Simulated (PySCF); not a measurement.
# The cost of calculations on C3H3F5O

C3H3F5O (SMILES OCC(F)(F)C(F)(F)F) has 12 atoms, and is taken here as neutral and with spin multiplicity 1. An NMR calculation at the PBE0/pcSseg-1 level (168 basis functions) finished in 15 s in PySCF, on 1 thread of an Arm Neoverse V2. Every run below took under five minutes.

Neighbour distances include: C–F 1.32 to 1.36 Å, C–O 1.39 Å, C–C 1.52 to 1.54 Å, O–H 0.96 Å. NMR calculations, run with PySCF 2.14.0 (with in-house routines). Settings: density fitting. Each run used 1 thread of an Arm Neoverse V2.

| Method | Basis | Mean C shielding (ppm) | Mean H shielding (ppm) | HOMO–LUMO gap (eV) | Wall time | Notes |
| --- | --- | --- | --- | --- | --- | --- |
| PBE | pcSseg-2 (366 functions) | 69.8 | 28.26 | 6.64 | 69 s |  |
| PBE0 | pcSseg-1 (168 functions) | 82.9 | 28.40 | 9.84 | 15 s | also field gradients |

No ratio is drawn from the two times, since the runs differ in settings.

Each time is the wall time of a single run on a shared host, where other jobs can slow it. Results belong to these settings; their convergence is not shown here.
